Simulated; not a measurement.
# What PBE and CCSD(T) cost for BAs2

BAs2 has 3 atoms, and is taken here with a charge of +1 and with spin multiplicity 1. A run at the CCSD(T)/def2-TZVPP level (127 basis functions) took 4.3 s, on 4 threads of an Arm Neoverse V1, building on an earlier run. Every run below took under ten seconds.

Neighbour distances: As–As 2.92 Å, B–As 1.85 Å. Single points, computed with an electronic-structure code. Each one ran with 4 threads of an Arm Neoverse V1.

| Method | Basis | Energy (hartree) | Correlation energy (hartree) | HOMO–LUMO gap (eV) | Wall time | Notes |
| --- | --- | --- | --- | --- | --- | --- |
| PBE-D4 | def2-TZVP (127 functions) | −4495.55251 | – | 2.14 | 0.90 s | no search from other starts; started from an earlier run |
| r²SCAN-D4 | def2-TZVP (127 functions) | −4496.20857 | – | 2.36 | 2.3 s | no search from other starts; started from an earlier run |
| PBE0-D4 | def2-TZVP (127 functions) | −4495.66606 | – | 3.72 | 1.3 s |  |
| B2PLYP | 6-31G* (78 functions) | −4494.90889 | – | – | 2.7 s | 19 frozen orbitals; no search from other starts; also forces |
| CCSD(T) | def2-TZVPP (127 functions) | −4493.35361 | −0.61951 | – | 4.3 s | 19 frozen orbitals; no search from other starts; started from an earlier run |

No ratio to PBE-D4/def2-TZVP is drawn for the higher levels, because of different settings or a start from an earlier run.

The CCSD(T)/def2-TZVPP run was launched with `dft run in.yaml --threads 4 --pin off --events-out ev --progress --plain --max-ram 3916MiB`.

Each time is the wall time of a single run on a host shared with other jobs, which makes it rough. The times of the program are those of a development build of December 2026. Unless noted, its times include a search for a lower state from other starts. Results belong to these settings; their convergence is not shown here.
